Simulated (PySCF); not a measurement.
# The cost of calculations on C6H12BN

C6H12BN (SMILES BN1CC2CCC2C1) has 20 atoms, and is taken here as neutral and with spin multiplicity 1. An NMR calculation at the PBE0/pcSseg-1 level (196 basis functions) took 33 s in PySCF, on 1 thread of an Arm Neoverse V1.

Neighbour distances include: C–N 1.45 Å, B–N 1.37 Å, C–C 1.53 to 1.54 Å, C–H 1.09 to 1.10 Å. NMR calculations, computed with PySCF 2.14.0 (with in-house routines). Settings: density fitting.
- B97-D (3-21G, 96 functions): 15 s on 1 thread of an Intel Xeon Platinum 8488C (Sapphire Rapids); mean C shielding 164.5 ppm, mean H shielding 29.99 ppm, HOMO–LUMO gap 5.90 eV
- PBE0 (pcSseg-1, 196 functions; also field gradients): 33 s on 1 thread of an Arm Neoverse V1; mean C shielding 144.2 ppm, mean H shielding 28.69 ppm, HOMO–LUMO gap 7.62 eV
- X3LYP (pcSseg-1, 196 functions; also field gradients): 34 s on 1 thread of an Intel Xeon Platinum 8488C (Sapphire Rapids); mean C shielding 138.1 ppm, mean H shielding 28.81 ppm, HOMO–LUMO gap 7.28 eV

No ratio to B97-D/3-21G is drawn for PBE0/pcSseg-1 or X3LYP/pcSseg-1, since the runs differ in hardware or settings.

Each time is the wall time of a single run on a host shared with other jobs, which makes it rough. The results hold for the settings shown, and need not be converged.
